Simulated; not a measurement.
# Ce3Si: results and run times by method

The system is a crystal of composition Ce3Si. A run at the r²SCAN level (4 atoms, 8×8×8 k mesh) took 65 s, on 2 threads of an Arm Neoverse V2. Every run below took under five minutes.

Cell: 4 atoms, space group Pm-3m, edges of 4.580 Å, angles of 90°, 24.02 Å³ per atom. Single points with forces and stress, computed with an electronic-structure code. Settings: an 8×8×8 k mesh. Hardware for each run: 2 threads of an Arm Neoverse V2.
- PBE (plane waves to 420 eV with PAW; no spin polarisation): 3.5 s; no gap, pressure −0.7 GPa
- r²SCAN (plane waves to 500 eV with PAW; spin-polarised; also populations and fields on a grid): 65 s; no gap, pressure 1.1 GPa, net moment 3.35 μB

No ratio is drawn from the two times, since the runs differ in settings.

The r²SCAN run was launched with `dft run input.yaml --threads 2 --pin off --max-ram 2662MiB --backend cpu --events-out ev --progress --plain --runs-dir out`.

Each time is the wall time of a single run on a host shared with other jobs, which makes it rough. The times of the program are those of a development build of December 2026. With spin, its times can include a search for a lower state. Some runs may not have reached the lowest state. Results belong to these settings; their convergence is not shown here.
